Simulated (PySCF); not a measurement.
How long does B3LYP take for RaH6O3?

RaH6O3 has 10 atoms, and is taken here with a charge of +2 and with spin multiplicity 1. A run at the B3LYP level (112 basis functions) took 8.7 s in PySCF, on 2 threads of an Arm Neoverse N1, building on an earlier run. Every run below took under a minute.

Neighbour distances: Ra–O 2.74 Å, O–H 0.98 Å. Single points with forces, computed with PySCF 2.14.0. Settings: Ra CRENBL with ECP78, O def2-SVP, H def2-SVP (112 functions); density fitting; started from an earlier run. Each one ran with 2 threads of an Arm Neoverse N1.

Method  Energy (hartree)  HOMO–LUMO gap (eV)  Wall time
BP86    −252.81726        6.50                7.7 s
revPBE  −252.72704        6.20                8.4 s
B3LYP   −252.77911        8.20                8.7 s
ωB97X   −252.71771        13.39               10 s

No ratio to BP86 is drawn for B3LYP or ωB97X, because of a start from an earlier run.

The B3LYP run was launched with:
    OMP_NUM_THREADS=2 python run.py

Each time is the wall time of a single run on a shared host, where other jobs can slow it. Results belong to these settings; their convergence is not shown here.
